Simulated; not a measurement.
# B2H2ClF at 11 levels of theory: results, times and hardware

B2H2ClF (SMILES FBBCl) has 6 atoms, and is taken here as neutral and with spin multiplicity 1. A run at the CCSD(T)/def2-TZVPP level (163 basis functions) finished in 8.0 s, on 2 threads of an AMD EPYC 9B45 (Zen 5). Every run below took under ten seconds.

Neighbour distances: B–Cl 1.75 Å, B–F 1.33 Å, B–B 1.69 Å, B–H 1.20 to 1.21 Å. Single points, computed with an electronic-structure code. Each run used 2 threads of an AMD EPYC 9B45 (Zen 5).

| Method | Basis | Energy (hartree) | Correlation energy (hartree) | HOMO–LUMO gap (eV) | Dipole (D) | Wall time | Notes |
| --- | --- | --- | --- | --- | --- | --- | --- |
| LDA | def2-TZVPP (163 functions) | −608.36598 | – | 3.41 | – | 0.35 s |  |
| revPBE-D4 | def2-TZVPP (163 functions) | −610.94833 | – | 3.68 | – | 0.55 s |  |
| B97M-V | def2-TZVPP (163 functions) | −610.93952 | – | 4.26 | – | 2.2 s |  |
| r²SCAN-D4 | def2-TZVPP (163 functions) | −610.96470 | – | 4.21 | 0.76 | 1.2 s | also forces |
| HSE06-D4 | def2-TZVPP (163 functions) | −610.73888 | – | 5.19 | – | 0.85 s |  |
| PBE0-D4 | def2-TZVPP (163 functions) | −610.75455 | – | 5.98 | – | 0.70 s |  |
| r²SCANh-D4 | def2-TZVPP (163 functions) | −610.95745 | – | 5.07 | – | 1.2 s |  |
| PBE-QIDH | def2-TZVPP (163 functions) | −610.64860 | – | – | – | 1.4 s | 8 frozen orbitals |
| MP2 | def2-QZVPP (301 functions) | −610.31217 | −0.68170 | – | – | 3.5 s | 8 frozen orbitals |
| RPA@PBE | def2-TZVPP (163 functions) | −610.59961 | −1.03324 | – | – | 1.2 s | 8 frozen orbitals |
| CCSD(T) | def2-TZVPP (163 functions) | −610.29686 | −0.68581 | – | – | 8.0 s | 8 frozen orbitals |

At the same numerical settings on the same kind of machine, PBE-QIDH/def2-TZVPP took about 0.60 times as long as B97M-V/def2-TZVPP, RPA@PBE/def2-TZVPP about 0.53 times and CCSD(T)/def2-TZVPP about 3.6 times. A ratio under one can come from fewer iterations or a quieter host. No ratio to B97M-V/def2-TZVPP is drawn for HSE06-D4/def2-TZVPP, PBE0-D4/def2-TZVPP or MP2/def2-QZVPP, because of different settings or a very short run.

The CCSD(T)/def2-TZVPP run was launched with `dft run in.yaml --threads 2 --pin off --events-out ev --progress --plain --max-ram 4352MiB`.

Each time is the wall time of a single run on a shared host, where other jobs can slow it. The times of the program are those of a development build of December 2026. Unless noted, its times include a search for a lower state from other starts. Results belong to these settings; their convergence is not shown here.
